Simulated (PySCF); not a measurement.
# DyN2H6 at 4 levels of theory: results, times and hardware

DyN2H6 has 9 atoms, and is taken here with a charge of +3 and with spin multiplicity 1. A run at the PBE0 level (91 basis functions) finished in 3.5 s in PySCF, on 2 threads of an Arm Neoverse V2, building on an earlier run. Every run below took under ten seconds.

Neighbour distances: Dy–N 2.37 Å, N–H 1.04 Å. Single points with forces, run with PySCF 2.14.0. Settings: Dy lcecp-1-SVP with ECP55, N def2-SVP, H def2-SVP (91 functions); density fitting; 9 f electrons in the core, outside the multiplicity; started from an earlier run. Each one ran with 2 threads of an Arm Neoverse V2.
- BP86: 3.8 s; energy −148.99865 hartree, HOMO–LUMO gap 5.52 eV
- r²SCAN: 5.6 s; energy −148.89930 hartree, HOMO–LUMO gap 6.25 eV
- CAM-B3LYP: 4.4 s; energy −148.85698 hartree, HOMO–LUMO gap 10.07 eV
- PBE0: 3.5 s; energy −148.81191 hartree, HOMO–LUMO gap 7.81 eV

No ratio to BP86 is drawn for r²SCAN, CAM-B3LYP or PBE0, because of a start from an earlier run.

The PBE0 run was launched with `OMP_NUM_THREADS=2 python run.py`.

Times are wall-clock times, each measured once on a host shared with other jobs, which makes it rough. Results belong to these settings; their convergence is not shown here.
